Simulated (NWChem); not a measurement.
# What TPSS and M06-2X cost for CH2Cl3NOSi

CH2Cl3NOSi has 9 atoms, and is taken here as neutral and with spin multiplicity 1. A run at the M06-2X/STO-3G level needed 9.6 s in NWChem, on 1 thread of an Intel Xeon Platinum 8488C (Sapphire Rapids). Every run below took under a minute.

Neighbour distances include: Si–Cl 2.08 Å, C–Cl 1.74 Å, C–O 1.33 Å, C–N 1.25 Å. No bond of normal length joins CH2ClNO and SiCl2, which come within 2.60 Å. Single point, computed with NWChem 7.3.0. Settings: STO-3G. M06-2X took 9.6 s on 1 thread of an Intel Xeon Platinum 8488C (Sapphire Rapids). Result: energy −1818.82301 hartree.

Another geometry was used too. Neighbour distances include: Si–Cl 2.08 Å, C–Cl 1.74 Å, C–O 1.33 Å, C–N 1.25 Å. No bond of normal length joins CH2ClNO and SiCl2, which come within 2.69 Å. Single point, run with NWChem 7.3.0. Settings: 6-31G*. TPSS-D3(0) took 53 s on 1 thread of an Intel Xeon Platinum 8375C (Ice Lake). Result: energy −1839.44474 hartree.

The M06-2X/STO-3G run was launched with `nwchem ch2cl3nosi.nw > ch2cl3nosi.out`.

Times are wall-clock times, each measured once on a host shared with other jobs, which makes it rough. The results hold for the settings shown, and need not be converged.
